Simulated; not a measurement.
# C2H9FN2Si: results and run times by method

C2H9FN2Si (SMILES CN(C)[SiH](N)F) has 15 atoms, and is taken here as neutral and with spin multiplicity 1. A run at the CCSD(T)/def2-TZVPP level (323 basis functions) took 11 s, on one NVIDIA H100 GPU and 2 threads of an AMD EPYC 7R13 (Zen 3). Every run below took under a minute.

Neighbour distances include: Si–F 1.60 Å, Si–N 1.70 Å, C–N 1.44 Å, Si–H 1.48 Å. Single points, computed with an electronic-structure code. Each run used one NVIDIA H100 GPU and 2 threads of an AMD EPYC 7R13 (Zen 3).

| Method | Basis | Energy (hartree) | Correlation energy (hartree) | HOMO–LUMO gap (eV) | Dipole (D) | Wall time | Notes |
| --- | --- | --- | --- | --- | --- | --- | --- |
| PBE-D4 | def2-TZVPP (323 functions) | −580.23876 | – | 5.36 | 1.83 | 3.0 s | also forces |
| r²SCAN-D4 | def2-TZVPP (323 functions) | −580.55093 | – | 6.34 | 1.84 | 3.0 s | also forces |
| PBE0-D4 | def2-TZVPP (323 functions) | −580.29091 | – | 7.50 | – | 2.4 s |  |
| ωB97M-V | def2-TZVPP (323 functions) | −580.59264 | – | 11.19 | 1.84 | 4.4 s | also forces |
| ωB97X-V | def2-TZVPP (323 functions) | −580.59188 | – | 11.75 | – | 2.9 s |  |
| B2PLYP | def2-TZVPP (323 functions) | −580.39238 | – | – | – | 2.7 s | 10 frozen orbitals |
| MP2 | def2-QZVPP (625 functions) | −579.76877 | −1.23502 | – | – | 4.6 s | 10 frozen orbitals |
| CCSD(T) | def2-TZVPP (323 functions) | −579.74730 | −1.23749 | – | – | 11 s | 10 frozen orbitals |

No ratio to PBE-D4/def2-TZVPP is drawn for the higher levels, because of different settings or a GPU on a shared host.

The CCSD(T)/def2-TZVPP run was launched with `dft run in.yaml --threads 2 --pin off --events-out ev --progress --plain --max-ram 22528MiB --backend cuda --devices 0, --max-vram 18GiB`.

Each time is the wall time of a single run on a shared host, where other jobs can slow it. Other jobs may have used the GPU too. The times of the program are those of a development build of December 2026. Unless noted, its times include a search for a lower state from other starts. The results hold for the settings shown, and need not be converged.
